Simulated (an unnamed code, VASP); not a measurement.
# The cost of calculations on ScGa2N3

The system is a crystal of composition ScGa2N3. A run at the r²SCAN level (6 atoms, 10×10×10 k mesh) finished in 47 s in the unnamed code, on 1 thread of an AMD EPYC 7R43 (Zen 3).

Starting cell: 6 atoms, space group Immm, edges of 5.296 Å, angles of 146.3°, 130.2° and 61.5°, 10.40 Å³ per atom. Relaxation of cell and atoms, run with VASP 6.6.1. Settings: plane waves to 600 eV with PAW (Ga_d, N, Sc_sv); a 10×10×10 k mesh; no spin polarisation; PBE. Result: relaxed volume 10.43 Å³/atom, gap 1.51 eV.

Another cell: 6 atoms, space group Immm, edges of 5.295 Å, angles of 146.3°, 130.1° and 61.5°, 10.39 Å³ per atom. Single point with forces and stress, run with the unnamed code. Settings: plane waves to 500 eV with PAW; a 10×10×10 k mesh; no spin polarisation. r²SCAN took 47 s on 1 thread of an AMD EPYC 7R43 (Zen 3). Result: gap 2.01 eV, pressure −5.8 GPa, largest force 0.158 eV/Å.

The r²SCAN run was launched with `dft run input.yaml --threads 1 --pin off --max-ram 2560MiB --backend cpu --events-out ev --progress --plain --runs-dir out`.

Each time is the wall time of a single run on a shared host, where other jobs can slow it. The times of the unnamed code are those of a development build of December 2026. Gaps are read on the k mesh, which can miss the band edges. The results hold for the settings shown, and need not be converged.
